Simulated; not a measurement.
# C3H9GeNSi at 2 levels of theory: results, times and hardware

C3H9GeNSi (SMILES [SiH3][N]([GeH3])C1=CC1) has 15 atoms, and is taken here as neutral and with spin multiplicity 1. A run at the r²SCAN-D4/def2-SVP level (151 basis functions) took 2.5 s, on 4 threads of an Arm Neoverse V1. Every run below took under ten seconds.

Neighbour distances include: Ge–N 1.84 Å, Si–N 1.75 Å, C–N 1.36 Å, C–C 1.30 to 1.51 Å. Single points, run with an electronic-structure code. Hardware for each run: 4 threads of an Arm Neoverse V1.

| Method | Basis | Energy (hartree) | Wall time | Notes |
| --- | --- | --- | --- | --- |
| r²SCAN-D4 | def2-SVP (151 functions) | −2540.28413 | 2.5 s | no search from other starts |
| HF | STO-3G (56 functions) | −2508.49158 | 0.28 s |  |

No cost ratio is given, since the runs differ in settings.

The r²SCAN-D4/def2-SVP run was launched with `dft run input.yaml --threads 4 --pin off --max-ram 7830MiB --events-out events.jsonl --progress --plain --runs-dir runs`.

Each time is the wall time of a single run on a shared host, where other jobs can slow it. The program was a development build of December 2026, and later builds may differ in speed. Unless noted, its times include a search for a lower state from other starts. The results hold for the settings shown, and need not be converged.
